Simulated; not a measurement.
# NaAlSi2H3Br at 2 levels of theory: results, times and hardware

NaAlSi2H3Br has 8 atoms, and is taken here as neutral and with spin multiplicity 1. A run at the r²SCAN-D4/def2-SVP level (116 basis functions) took 3.6 s, on 2 threads of an Arm Neoverse V1.

Neighbour distances include: Al–Br 2.37 Å, Na–Br 2.76 Å, Si–Si 2.33 Å, Al–Si 2.40 to 2.47 Å. Single points, run with an electronic-structure code. Hardware for each run: 2 threads of an Arm Neoverse V1.

| Method | Basis | Energy (hartree) | Wall time | Notes |
| --- | --- | --- | --- | --- |
| r²SCAN-D4 | def2-SVP (116 functions) | −3558.95169 | 3.6 s | no search from other starts |
| HF | STO-3G (57 functions) | −3516.44808 | 0.34 s |  |

No ratio is drawn from the two times, since the runs differ in settings.

The r²SCAN-D4/def2-SVP run was launched with `dft run input.yaml --threads 2 --pin off --max-ram 4350MiB --events-out events.jsonl --progress --plain --runs-dir runs`.

Times are wall-clock times, each measured once on a host shared with other jobs, which makes it rough. The program was a development build of December 2026, and later builds may differ in speed. Unless noted, its times include a search for a lower state from other starts. Results belong to these settings; their convergence is not shown here.
